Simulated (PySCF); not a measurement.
# Timings for C3H5NS: TPSS, B3LYP and more

C3H5NS (SMILES NCC=C=S) has 10 atoms, and is taken here as neutral and with spin multiplicity 1. A run at the B3LYP/def2-SVP level (99 basis functions) took 48 s in PySCF, on 1 thread of an Intel Xeon at 2.7 GHz.

Neighbour distances include: C–S 1.56 Å, C–N 1.44 Å, C–C 1.29 to 1.53 Å, N–H 1.01 Å. Single points with forces, computed with PySCF 2.14.0. Settings: def2-SVP (99 functions). Hardware for each run: 1 thread of an Intel Xeon at 2.7 GHz.
- TPSS: 69 s; energy −570.01958 hartree, HOMO–LUMO gap 2.40 eV, dipole 1.66 D
- HF: 14 s; energy −568.17841 hartree, HOMO–LUMO gap 10.54 eV, dipole 1.63 D
- B3LYP: 48 s; energy −569.98084 hartree, HOMO–LUMO gap 3.85 eV, dipole 1.41 D
- PBE0: 43 s; energy −569.61944 hartree, HOMO–LUMO gap 4.26 eV, dipole 1.49 D

At the same numerical settings on the same kind of machine, PBE0 took about 0.61 times as long as TPSS. A ratio under one can come from fewer iterations or a quieter host.

The B3LYP run was launched with `OMP_NUM_THREADS=1 python job.py`.

Each time is the wall time of a single run on a host shared with other jobs, which makes it rough. Results belong to these settings; their convergence is not shown here.
